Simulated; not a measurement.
# Timings for C2H10AsB: r²SCAN and PBE0

C2H10AsB (SMILES [BH3-][AsH+](C)C) has 14 atoms, and is taken here as neutral and with spin multiplicity 3, which need not be its ground state. A run at the PBE0/def2-TZVPD level (255 basis functions) needed 50 s, on 2 threads of an Arm Neoverse V2. Every run below took under a minute.

Neighbour distances include: C–As 1.93 Å, B–As 2.02 Å, As–H 1.51 Å, C–H 1.10 Å. Single point, run with an electronic-structure code. Settings: def2-TZVPD (255 functions); unrestricted. PBE0 took 50 s on 2 threads of an Arm Neoverse V2. Result: energy −2342.32224 hartree.

Another geometry was used too. Neighbour distances include: C–As 1.95 Å, B–As 2.06 Å, As–H 1.50 Å, C–H 1.09 Å. Single point, computed with an electronic-structure code. Settings: def2-SVP (124 functions); unrestricted; no search from other starts. r²SCAN-D4 took 5.4 s on 2 threads of an Arm Neoverse V2. Result: energy −2342.25108 hartree.

The PBE0/def2-TZVPD run was launched with `dft run input.yaml --threads 2 --pin off --max-ram 5220MiB --events-out events.jsonl --progress --plain --runs-dir runs`.

Times are wall-clock times, each measured once on a host shared with other jobs, which makes it rough. The times of the program are those of a development build of December 2026. Unless noted, its times include a search for a lower state from other starts. The results hold for the settings shown, and need not be converged.
